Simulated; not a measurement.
# The cost of calculations on WSi70N96

The system is a supercell of composition WSi70N96 with a charge of −2 per cell. A run at the HSE06 level (167 atoms, 1×1×1 k mesh) took 3.2 min, on 8 threads of an Intel Xeon 6975P-C (Granite Rapids), building on an earlier run.

Cell: 167 atoms, edges of 13.273, 13.273 and 11.705 Å, angles of 90°, 90° and 120°, 10.69 Å³ per atom. Single points with forces, run with an electronic-structure code. Settings: a 1×1×1 k mesh; no spin polarisation. Each run used 8 threads of an Intel Xeon 6975P-C (Granite Rapids).

| Method | Basis | Gap (eV) | Largest force (eV/Å) | Wall time | Notes |
| --- | --- | --- | --- | --- | --- |
| PBE | PAW (an earlier set), 420 eV | 1.50 | 0.009 | 6.9 s | started from an earlier run |
| r²SCAN | PAW (an earlier set), 500 eV | 1.70 | 0.526 | 17 s |  |
| HSE06 | PAW (an earlier set), 420 eV | 2.58 | 1.050 | 3.2 min | started from an earlier run; also populations and analysis of states |

No ratio to PBE is drawn for r²SCAN or HSE06, since the runs differ in settings. The gap is 1.08 eV wider with HSE06 than with PBE.

The HSE06 run was launched with `dft run input.yaml --threads 8 --pin off --max-ram 19783MiB --backend cpu --events-out ev --progress --plain --runs-dir out`.

Times are wall-clock times, each measured once on a shared host, where other jobs can slow it. The times of the program are those of a development build of December 2026. Gaps lie between the cell's highest filled and lowest empty level on the k mesh. Results belong to these settings; their convergence is not shown here.
